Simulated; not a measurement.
# C3H11AlGeO: results and run times by method

C3H11AlGeO (SMILES C[O][Al]([CH3])[CH2][GeH3]) has 17 atoms, and is taken here as neutral and with spin multiplicity 1. A run at the CCSD(T)/def2-SVP level (161 basis functions) finished in 80 s, on 2 threads of an Arm Neoverse V2. Every run below took under five minutes.

Neighbour distances include: Ge–C 1.97 Å, Al–O 1.71 Å, Al–C 1.95 to 1.96 Å, C–O 1.39 Å. Single points, computed with an electronic-structure code. Each one ran with 2 threads of an Arm Neoverse V2.
- MP2 (def2-TZVPP, 368 functions; 18 frozen orbitals): 16 s; energy −2513.40781 hartree, correlation energy −1.11117 hartree
- CCSD(T) (def2-SVP, 161 functions; 18 frozen orbitals): 80 s; energy −2512.73177 hartree, correlation energy −1.00745 hartree

No ratio is drawn from the two times, since the runs differ in settings.

Another geometry was used too. Neighbour distances include: Ge–C 1.96 Å, Al–O 1.65 Å, Al–C 1.99 to 2.00 Å, C–O 1.40 Å. Single point, computed with an electronic-structure code. Settings: def2-SVP (161 functions); no search from other starts. r²SCAN-D4 took 3.6 s on 2 threads of an Arm Neoverse V2. Result: energy −2515.00957 hartree, HOMO–LUMO gap 5.51 eV.

The CCSD(T)/def2-SVP run was launched with `dft run input.yaml --threads 2 --pin off --max-ram 5220MiB --events-out events.jsonl --progress --plain --runs-dir runs`.

Times are wall-clock times, each measured once on a host shared with other jobs, which makes it rough. The program was a development build of December 2026, and later builds may differ in speed. Unless noted, its times include a search for a lower state from other starts. The results hold for the settings shown, and need not be converged.
